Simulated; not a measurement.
# LiTi2O4 at 2 levels of theory: results, times and hardware

The system is a crystal of composition LiTi2O4. A run at the r²SCAN level (7 atoms, 14×14×14 k mesh) took 2.5 min, on 4 threads of an Intel Xeon at 2.7 GHz. Every run below took under five minutes.

Cell: 7 atoms, space group Imm2, edges of 5.362 Å, angles of 138.3°, 135.4° and 62.7°, 10.15 Å³ per atom. Single points with forces, stress, bands on a path, DOS, Bader charges and populations, run with an electronic-structure code. Settings: a 14×14×14 k mesh; no spin polarisation. Hardware for each run: 4 threads of an Intel Xeon at 2.7 GHz.

| Method | Basis | Gap (eV) | Pressure (GPa) | Largest force (eV/Å) | Wall time | Notes |
| --- | --- | --- | --- | --- | --- | --- |
| PBE | PAW, 420 eV | none | 0.0 | 0.003 | 1.8 min | also fields on a grid |
| r²SCAN | PAW, 500 eV | none | −4.4 | 0.114 | 2.5 min |  |

No cost ratio is given, since the runs differ in settings.

The r²SCAN run was launched with `dft run input.yaml --threads 4 --pin off --max-ram 8192MiB --backend cpu --events-out ev --progress --plain --runs-dir out`.

Times are wall-clock times, each measured once on a shared host, where other jobs can slow it. The program was a development build of December 2026, and later builds may differ in speed. The results hold for the settings shown, and need not be converged.
